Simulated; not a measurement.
# The cost of calculations on CH2ClSi

CH2ClSi (SMILES C=[Si-]Cl) has 5 atoms, and is taken here with a charge of −1 and with spin multiplicity 1. A run at the CCSD(T)/def2-TZVPPD level (170 basis functions) needed 1.8 min, on 2 threads of an Arm Neoverse V2. Every run below took under five minutes.

Neighbour distances: Si–Cl 2.55 Å, Si–C 1.80 Å, C–H 1.02 Å. The geometry need not be a minimum. Single points with forces, computed with an electronic-structure code. Settings: def2-TZVPPD (170 functions). Each run used 2 threads of an Arm Neoverse V2.
- PBE-D4: 1.8 s; energy −788.68529 hartree
- r²SCAN-D4: 3.9 s; energy −788.98556 hartree
- PBE0-D4: 2.7 s; energy −788.74646 hartree, HOMO–LUMO gap 4.92 eV
- ωB97M-V: 8.5 s; energy −789.00803 hartree
- CCSD(T) (11 frozen orbitals): 1.8 min; energy −788.04635 hartree, correlation energy −0.54223 hartree

With matching settings and hardware, r²SCAN-D4 took about 2.2 times as long as PBE-D4, ωB97M-V about 4.7 times and CCSD(T) about 61 times.

The CCSD(T) run was launched with `dft run in.yaml --threads 2 --pin off --events-out ev --progress --plain --max-ram 3481MiB`.

Each time is the wall time of a single run on a shared host, where other jobs can slow it. The program was a development build of December 2026, and later builds may differ in speed. Unless noted, its times include a search for a lower state from other starts. Results belong to these settings; their convergence is not shown here.
